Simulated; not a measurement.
CH6BClGe: results and run times by method

CH6BClGe has 10 atoms, and is taken here as neutral and with spin multiplicity 1. A run at the r²SCAN-D4/def2-SVP level (108 basis functions) finished in 4.8 s, on 1 thread of an Arm Neoverse V1. Every run below took under ten seconds.

Neighbour distances include: Ge–Cl 2.36 Å, Ge–C 2.01 Å, B–Ge 2.07 Å, B–Cl 1.83 Å. Single points, computed with an electronic-structure code. Each run used 1 thread of an Arm Neoverse V1.

Method     Basis                     Energy (hartree)  Wall time  Notes
r²SCAN-D4  def2-SVP (108 functions)  −2603.23780       4.8 s      no search from other starts
HF         STO-3G (43 functions)     −2571.62243       0.59 s

No cost ratio is given, since the runs differ in settings.

The r²SCAN-D4/def2-SVP run was launched with:
    dft run input.yaml --threads 1 --pin off --max-ram 2610MiB --events-out events.jsonl --progress --plain --runs-dir runs

Each time is the wall time of a single run on a host shared with other jobs, which makes it rough. The times of the program are those of a development build of December 2026. Unless noted, its times include a search for a lower state from other starts. Results belong to these settings; their convergence is not shown here.
